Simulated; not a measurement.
MgInH3: results and run times by method

MgInH3 has 5 atoms, and is taken here as neutral and with spin multiplicity 1. A run at the CCSD(T)/def2-TZVPP level (124 basis functions) took 7.5 s, on 2 threads of an Intel Xeon 6975P-C (Granite Rapids). Every run below took under ten seconds.

Neighbour distances: Mg–In 2.81 Å, In–H 1.77 Å, Mg–H 1.70 to 1.82 Å. Single points, run with an electronic-structure code. Settings: def2-TZVPP (124 functions); core potential. Each run used 2 threads of an Intel Xeon 6975P-C (Granite Rapids).

Method     Energy (hartree)  Correlation energy (hartree)  HOMO–LUMO gap (eV)  Wall time  Notes
PBE-D4     −391.84097        –                             –                   0.90 s
r²SCAN-D4  −392.00944        –                             –                   2.2 s
B3LYP-D4   −392.07281        –                             –                   1.2 s
PBE0-D4    −391.85896        –                             3.61                1.3 s
ωB97M-V    −391.88852        –                             –                   4.0 s
CCSD(T)    −391.05341        −0.53649                      –                   7.5 s      5 frozen orbitals

On like hardware and at like settings, ωB97M-V took about 1.8 times as long as r²SCAN-D4, and CCSD(T) about 3.4 times.

The CCSD(T) run was launched with:
    dft run in.yaml --threads 2 --pin off --events-out ev --progress --plain --max-ram 4352MiB

Times are wall-clock times, each measured once on a shared host, where other jobs can slow it. The times of the program are those of a development build of December 2026. Unless noted, its times include a search for a lower state from other starts. The results hold for the settings shown, and need not be converged.
